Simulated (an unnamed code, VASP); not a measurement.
MgTe: results and run times by method

The system is a crystal of composition MgTe. A run at the G₀W₀+BSE@PBEsol level (2 atoms, 4×4×4 k mesh) finished in 7.8 min in VASP, with 1 MPI rank on an Intel Xeon Platinum 8259CL (Cascade Lake).

Cell: 2 atoms, space group F-43m, edges of 4.571 Å, angles of 60°, 33.76 Å³ per atom. Single points, run with VASP 6.6.1. Settings: no spin polarisation.

Method           Basis                       k mesh  Gap (eV)  Lowest direct exciton (eV)  Pressure (GPa)  Correlation energy (eV/atom)  Wall time  Hardware                                                 Notes
PBE              PAW (Mg_GW, Te_GW), 450 eV  4×4×4   2.40      –                           0.8             –                             10 s       1 MPI rank, Intel Xeon Platinum 8259CL (Cascade Lake)
r²SCAN           PAW (Mg, Te), 660 eV        6×6×6   3.09      –                           −0.1            –                             3.0 min    1 MPI rank, AMD EPYC 7R43 (Zen 3)                        also fields on a grid
HSE06            PAW (Mg, Te), 520 eV        4×4×4   3.17      –                           −0.1            –                             85 s       1 MPI rank, Intel Xeon 6975P-C (Granite Rapids)
PBE0             PAW (Mg, Te), 520 eV        4×4×4   3.87      –                           −0.2            –                             3.4 min    1 MPI rank, Intel Xeon Platinum 8375C (Ice Lake)
RPA@PBE          PAW (Mg_GW, Te_GW), 350 eV  3×3×3   –         –                           –               −5.292                        9.7 min    1 MPI rank, Intel Xeon Platinum 8375C (Ice Lake)         response to 250 eV, extrapolated; PRECFOCK = Fast
G₀W₀@LDA         PAW (Mg_GW, Te_GW), 450 eV  4×4×4   3.49      –                           –               –                             1.7 min    1 MPI rank, Intel Xeon Platinum 8488C (Sapphire Rapids)  113 bands; screening to 80 eV; PRECFOCK = Fast
G₀W₀@PBE         PAW (Mg_GW, Te_GW), 450 eV  4×4×4   3.62      –                           –               –                             1.7 min    1 MPI rank, Intel Xeon Platinum 8488C (Sapphire Rapids)  113 bands; screening to 80 eV; PRECFOCK = Fast
evGW₀@PBE        PAW (Mg_GW, Te_GW), 300 eV  2×2×2   3.80      –                           –               –                             60 s       4 MPI ranks, Intel Xeon 6975P-C (Granite Rapids)         624 bands; screening to 160 eV; 4 iterations; low-scaling algorithm; PRECFOCK = Fast
G₀W₀+BSE@PBEsol  PAW (Mg_GW, Te_GW), 450 eV  4×4×4   3.66      3.24                        –               –                             7.8 min    1 MPI rank, Intel Xeon Platinum 8259CL (Cascade Lake)    285 bands; screening to 150 eV; BSE over 4 filled and 4 empty bands; PRECFOCK = Fast in GW

No ratio to PBE is drawn for the higher levels, since the runs differ in hardware or settings. The 3.49 eV of G₀W₀@LDA is a quasiparticle gap; its starting point has 2.19 eV. The exciton of G₀W₀+BSE@PBEsol is to be compared with that run's direct quasiparticle gap of 3.66 eV. The times of r²SCAN, HSE06 and PBE0 include a first step with PBE, which took 38 s, 4.1 s and 9.8 s. Of the 7.8 min for G₀W₀+BSE@PBEsol, the GW step itself took 6.0 min and the BSE step took 40 s.

The cell is the same as above. Single points, run with the unnamed code. Settings: no spin polarisation.

Method    Basis                            k mesh  Gap (eV)  Pressure (GPa)  Hardware                                                Notes
PBE       PAW with unfrozen cores, 220 eV  4×4×4   2.41      0.9             1 thread, Intel Xeon at 2.5 GHz (Skylake/Cascade Lake)  also forces and stress
r²SCAN    PAW, 500 eV                      6×6×6   3.11      0.0             1 thread, AMD EPYC 9R45 (Zen 5)                         also forces, stress and analysis of states
HF        PAW, 420 eV                      4×4×4   8.80      2.2             1 × NVIDIA H100 + 2 threads, AMD EPYC 7R13 (Zen 3)      also forces, stress and bands on a path
PBE0      PAW, 420 eV                      4×4×4   3.94      0.1             1 × NVIDIA H100 + 2 threads, AMD EPYC 7R13 (Zen 3)      also forces, stress and bands on a path
G₀W₀@PBE  PAW, 420 eV                      4×4×4   3.64      –               1 × NVIDIA H100 + 2 threads, AMD EPYC 7R13 (Zen 3)      500 empty bands; screening to 220 eV; contour deformation

No ratio to PBE is drawn for r²SCAN, PBE0 or G₀W₀@PBE, since the runs differ in hardware and settings. The 3.64 eV of G₀W₀@PBE is a quasiparticle gap; its starting point has 2.42 eV.

The starting cell is the same as above. Relaxations of cell and atoms, run with the unnamed code. Settings: plane waves to 420 eV with PAW; no spin polarisation.

Method  k mesh  Relaxed volume (Å³/atom)  Gap (eV)  Hardware
PBE     7×7×7   34.48                     2.33      2 threads, Intel Xeon at 2.5 GHz (Skylake/Cascade Lake)
HSE06   4×4×4   33.88                     3.26      1 × NVIDIA H100 + 2 threads, AMD EPYC 7R13 (Zen 3)

Starting cell: 2 atoms, space group F-43m, edges of 4.603 Å, angles of 60°, 34.48 Å³ per atom. Relaxations of cell and atoms, run with the unnamed code. Settings: a 6×6×6 k mesh; no spin polarisation. Hardware for each run: 2 threads of an Arm Neoverse V2.

Method  Basis        Relaxed volume (Å³/atom)  Gap (eV)
PBEsol  PAW, 420 eV  33.39                     2.34
r²SCAN  PAW, 500 eV  33.80                     3.10

Each step of the G₀W₀+BSE@PBEsol run was launched with:
    mpirun -np 1 vasp_std > vasp.out

Each time is the wall time of a single run on a host shared with other jobs, which makes it rough. Gaps are read on the k mesh, which can miss the band edges. The 2×2×2 mesh is coarse, and a denser one would cost more. The results hold for the settings shown, and need not be converged.
